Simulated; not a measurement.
# What HF and r²SCAN cost for C2H7O3

C2H7O3 (SMILES OCOC[OH2+]) has 12 atoms, and is taken here with a charge of +1 and with spin multiplicity 1. A run at the r²SCAN-D4/def2-SVP level (105 basis functions) finished in 1.7 s, on 2 threads of an Arm Neoverse V1. Every run below took under ten seconds.

Neighbour distances: C–O 1.37 to 1.48 Å, O–H 0.97 to 1.10 Å, C–H 1.09 to 1.10 Å. Single points, computed with an electronic-structure code. Each one ran with 2 threads of an Arm Neoverse V1.

| Method | Basis | Energy (hartree) | Wall time | Notes |
| --- | --- | --- | --- | --- |
| r²SCAN-D4 | def2-SVP (105 functions) | −305.40505 | 1.7 s | no search from other starts |
| HF | STO-3G (32 functions) | −300.22384 | 0.16 s |  |

No ratio is drawn from the two times, since the runs differ in settings.

The r²SCAN-D4/def2-SVP run was launched with `dft run input.yaml --threads 2 --pin off --max-ram 4350MiB --events-out events.jsonl --progress --plain --runs-dir runs`.

Times are wall-clock times, each measured once on a host shared with other jobs, which makes it rough. The times of the program are those of a development build of December 2026. Unless noted, its times include a search for a lower state from other starts. The results hold for the settings shown, and need not be converged.
